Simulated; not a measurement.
# C4H4BrF3: results and run times by method

C4H4BrF3 (SMILES FC=C(Br)CC(F)F) has 12 atoms, and is taken here as neutral and with spin multiplicity 1. A run at the r²SCAN-D4/def2-SVP level (150 basis functions) took 2.3 s, on 4 threads of an Arm Neoverse V1. Every run below took under ten seconds.

Neighbour distances: C–Br 1.90 Å, C–F 1.33 to 1.36 Å, C–C 1.33 to 1.53 Å, C–H 1.08 to 1.10 Å. Single points, run with an electronic-structure code. Hardware for each run: 4 threads of an Arm Neoverse V1.

| Method | Basis | Energy (hartree) | Wall time | Notes |
| --- | --- | --- | --- | --- |
| r²SCAN-D4 | def2-SVP (150 functions) | −3027.60495 | 2.3 s | no search from other starts |
| HF | STO-3G (57 functions) | −2990.69379 | 0.26 s |  |

No cost ratio is given, since the runs differ in settings.

The r²SCAN-D4/def2-SVP run was launched with `dft run input.yaml --threads 4 --pin off --max-ram 7830MiB --events-out events.jsonl --progress --plain --runs-dir runs`.

Times are wall-clock times, each measured once on a shared host, where other jobs can slow it. The times of the program are those of a development build of December 2026. Unless noted, its times include a search for a lower state from other starts. The results hold for the settings shown, and need not be converged.
